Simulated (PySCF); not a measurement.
# How long does CCSD take for CH3CdClO?

CH3CdClO (SMILES C[O][Cd][Cl]) has 7 atoms, and is taken here as neutral and with spin multiplicity 1. A run at the CCSD/def2-SVPD level (128 basis functions) took 2.9 min in PySCF, on 1 thread of an Intel Xeon at 2.7 GHz. Every run below took under five minutes.

Neighbour distances: Cd–Cl 2.26 Å, Cd–O 1.96 Å, C–O 1.40 Å, C–H 1.10 Å. Single points, computed with PySCF 2.14.0. Settings: core potential. Each one ran with 1 thread of an Intel Xeon at 2.7 GHz.

| Method | Basis | Energy (hartree) | Correlation energy (hartree) | HOMO–LUMO gap (eV) | Dipole (D) | Wall time | Notes |
| --- | --- | --- | --- | --- | --- | --- | --- |
| HF | def2-TZVP (157 functions) | −740.93561 | – | 12.38 | 1.55 | 51 s | also forces |
| B3LYP | def2-TZVP (157 functions) | −743.26966 | – | 5.15 | 1.59 | 1.9 min | also forces |
| PBE0 | def2-SVP (92 functions) | −742.57284 | – | 5.65 | 1.60 | 49 s | also forces |
| CCSD | def2-SVPD (128 functions) | −741.51436 | −0.88961 | – | – | 2.9 min | 7 frozen orbitals |

At the same numerical settings on the same kind of machine, B3LYP/def2-TZVP took about 2.3 times as long as HF/def2-TZVP. No ratio to HF/def2-TZVP is drawn for PBE0/def2-SVP or CCSD/def2-SVPD, since the runs differ in settings.

The CCSD/def2-SVPD run was launched with `OMP_NUM_THREADS=1 python run.py`.

Each time is the wall time of a single run on a host shared with other jobs, which makes it rough. The results hold for the settings shown, and need not be converged.
